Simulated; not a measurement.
# Ga2F4: results and run times by method

Ga2F4 has 6 atoms, and is taken here with a charge of +1 and with spin multiplicity 2. A run at the CCSD(T)/def2-SVP level (120 basis functions) finished in 8.0 s, on one NVIDIA H100 GPU and 2 threads of an AMD EPYC 7R13 (Zen 3), building on an earlier run. Every run below took under a minute.

Neighbour distances: Ga–Ga 2.40 Å, Ga–F 1.74 Å. Single points, computed with an electronic-structure code. Settings: unrestricted; no search from other starts.

| Method | Basis | Energy (hartree) | Correlation energy (hartree) | Wall time | Hardware | Notes |
| --- | --- | --- | --- | --- | --- | --- |
| PBE-D4 | def2-TZVP (220 functions) | −4248.09033 | – | 5.5 s | 2 threads, AMD EPYC 7R13 (Zen 3) | started from an earlier run |
| PBE0-D4 | def2-TZVP (220 functions) | −4248.13411 | – | 12 s | 2 threads, AMD EPYC 7R13 (Zen 3) |  |
| ωB97X-V | def2-TZVP (220 functions) | −4248.51779 | – | 23 s | 2 threads, AMD EPYC 7R13 (Zen 3) | started from an earlier run |
| CCSD(T) | def2-SVP (120 functions) | −4244.34238 | −1.16982 | 8.0 s | 1 × NVIDIA H100 + 2 threads, AMD EPYC 7R13 (Zen 3) | 22 frozen orbitals; started from an earlier run |

No ratio to PBE-D4/def2-TZVP is drawn for PBE0-D4/def2-TZVP, ωB97X-V/def2-TZVP or CCSD(T)/def2-SVP, because of different hardware or settings or a start from an earlier run.

The CCSD(T)/def2-SVP run was launched with `dft run in.yaml --threads 2 --pin off --events-out ev --progress --plain --max-ram 32768MiB --backend cuda --devices 0, --max-vram 18GiB`.

Each time is the wall time of a single run on a host shared with other jobs, which makes it rough. Other jobs may have used the GPU too. The program was a development build of December 2026, and later builds may differ in speed. Results belong to these settings; their convergence is not shown here.
